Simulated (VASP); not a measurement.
# Timings for RbMoO3: LDA, r²SCAN and more

The system is a crystal of composition RbMoO3. A run at the r²SCAN level (5 atoms, 6×6×6 k mesh) finished in 3.1 min in VASP, with 1 MPI rank on an AMD EPYC (Zen 5).

Cell: 5 atoms, space group Pm-3m, edges of 3.970 Å, angles of 90°, 12.52 Å³ per atom. Single points, run with VASP 6.6.1. Settings: a 6×6×6 k mesh; no spin polarisation.
- LDA (plane waves to 600 eV with PAW (Mo_sv, O, Rb_sv)): 20 s with 1 MPI rank on an Intel Xeon Platinum 8488C (Sapphire Rapids); no gap, pressure −7.6 GPa
- PBEsol (plane waves to 600 eV with PAW (Mo_sv, O, Rb_sv); also fields on a grid): 25 s with 1 MPI rank on an Intel Xeon; no gap, pressure −2.9 GPa
- r²SCAN (plane waves to 660 eV with PAW (Mo_sv, O, Rb_sv); also fields on a grid): 3.1 min with 1 MPI rank on an AMD EPYC (Zen 5); no gap, pressure −0.1 GPa

No ratio to LDA is drawn for r²SCAN, since the runs differ in hardware and settings. The time of r²SCAN includes a first step with PBE, which took 44 s.

Each step of the r²SCAN run was launched with `mpirun -np 1 vasp_std > vasp.out`.

Each time is the wall time of a single run on a host shared with other jobs, which makes it rough. Results belong to these settings; their convergence is not shown here.
